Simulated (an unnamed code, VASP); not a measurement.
# How long does r²SCAN take for Pt2CdAs2?

The system is a crystal of composition Pt2CdAs2. A relaxation of cell and atoms at the r²SCAN+rVV10 level (10 atoms, 6×6×6 k mesh) needed 1.7 min in the unnamed code, on 4 threads of an Arm Neoverse V2.

Starting cell: 10 atoms, space group I4/mcm, edges of 6.543 Å, angles of 98.8°, 98.8° and 134°, 18.55 Å³ per atom. Relaxation of cell and atoms, computed with the unnamed code. Further output: fields on a grid. Settings: plane waves to 500 eV with PAW; a 6×6×6 k mesh; no spin polarisation. r²SCAN+rVV10 took 1.7 min on 4 threads of an Arm Neoverse V2. Result: relaxed volume 18.73 Å³/atom, no gap.

The cell is the same as at the start above. Single point with forces and stress, run with VASP 6.6.1. Settings: plane waves to 500 eV with PAW (As, Cd, Pt); a 4×4×4 k mesh; no spin polarisation; PBEsol. Result: no gap, pressure 0.3 GPa, largest force 0.034 eV/Å.

The r²SCAN+rVV10 run was launched with `dft run input.yaml --threads 4 --pin off --max-ram 4608MiB --backend cpu --events-out ev --progress --plain --runs-dir out`.

Each time is the wall time of a single run on a shared host, where other jobs can slow it. The unnamed code was a development build of December 2026, and later builds may differ in speed. Results belong to these settings; their convergence is not shown here.
